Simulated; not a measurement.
# CH3FTe: results and run times by method

CH3FTe has 6 atoms, and is taken here as neutral and with spin multiplicity 1. A run at the r²SCAN-D4/def2-SVP level (69 basis functions) finished in 3.0 s, on 1 thread of an AMD EPYC (Zen 3).

Neighbour distances: Te–F 2.09 Å, C–Te 1.89 Å, C–H 1.08 Å. No bond of normal length joins CHFTe, H and H, which come within 0.79 Å. Single points, computed with an electronic-structure code. Each one ran with 1 thread of an AMD EPYC (Zen 3).

| Method | Basis | Energy (hartree) | HOMO–LUMO gap (eV) | Wall time | Notes |
| --- | --- | --- | --- | --- | --- |
| r²SCAN-D4 | def2-SVP (69 functions) | −407.54412 | 2.86 | 3.0 s | no search from other starts; core potential |
| HF | STO-3G (40 functions) | −6684.03475 | – | 1.1 s |  |

No cost ratio is given, since the runs differ in settings.

The r²SCAN-D4/def2-SVP run was launched with `dft run input.yaml --threads 1 --pin off --max-ram 2610MiB --events-out events.jsonl --progress --plain --runs-dir runs`.

Times are wall-clock times, each measured once on a shared host, where other jobs can slow it. The times of the program are those of a development build of December 2026. Unless noted, its times include a search for a lower state from other starts. Results belong to these settings; their convergence is not shown here.
